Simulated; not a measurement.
# AlSiH4SOBr: results and run times by method

AlSiH4SOBr (SMILES [SiH3][O][Al]([SH])[Br]) has 9 atoms, and is taken here as neutral and with spin multiplicity 1. A run at the CCSD(T)/def2-TZVPP level (261 basis functions) needed 54 s, on 4 threads of an Intel Xeon 6975P-C (Granite Rapids). Every run below took under a minute.

Neighbour distances include: Al–Br 2.24 Å, Al–S 2.16 Å, Si–O 1.63 Å, Al–O 1.67 Å. Single points, run with an electronic-structure code. Hardware for each run: 4 threads of an Intel Xeon 6975P-C (Granite Rapids).

| Method | Basis | Energy (hartree) | Correlation energy (hartree) | HOMO–LUMO gap (eV) | Dipole (D) | Wall time | Notes |
| --- | --- | --- | --- | --- | --- | --- | --- |
| LDA | def2-TZVPP (261 functions) | −3574.47607 | – | 4.85 | – | 0.90 s |  |
| BLYP-D4 | def2-TZVPP (261 functions) | −3582.20585 | – | 4.91 | – | 1.4 s |  |
| B97M-V | def2-TZVPP (261 functions) | −3581.46560 | – | 5.59 | – | 4.5 s |  |
| r²SCAN-D4 | def2-TZVPP (261 functions) | −3582.05587 | – | 5.71 | 1.38 | 2.8 s | also forces |
| HSE06-D4 | def2-TZVPP (261 functions) | −3581.41323 | – | 6.29 | – | 2.6 s |  |
| PBE0-D4 | def2-TZVPP (261 functions) | −3581.43268 | – | 7.06 | – | 2.5 s |  |
| r²SCANh-D4 | def2-TZVPP (261 functions) | −3582.04632 | – | 6.42 | – | 3.6 s |  |
| PBE-QIDH | def2-TZVPP (261 functions) | −3580.85508 | – | – | – | 4.0 s | 25 frozen orbitals |
| MP2 | def2-QZVPP (476 functions) | −3579.62294 | −1.24484 | – | – | 15 s | 25 frozen orbitals |
| RPA@PBE | def2-TZVPP (261 functions) | −3579.65439 | −1.42795 | – | – | 3.2 s | 25 frozen orbitals |
| CCSD(T) | def2-TZVPP (261 functions) | −3579.25291 | −0.95574 | – | – | 54 s | 25 frozen orbitals |

With matching settings and hardware, PBE-QIDH/def2-TZVPP took about 3.0 times as long as BLYP-D4/def2-TZVPP, RPA@PBE/def2-TZVPP about 2.4 times and CCSD(T)/def2-TZVPP about 40 times. No ratio to BLYP-D4/def2-TZVPP is drawn for r²SCAN-D4/def2-TZVPP or MP2/def2-QZVPP, since the runs differ in settings.

The CCSD(T)/def2-TZVPP run was launched with `dft run in.yaml --threads 4 --pin off --events-out ev --progress --plain --max-ram 10444MiB`.

Each time is the wall time of a single run on a host shared with other jobs, which makes it rough. The times of the program are those of a development build of December 2026. Unless noted, its times include a search for a lower state from other starts. The results hold for the settings shown, and need not be converged.
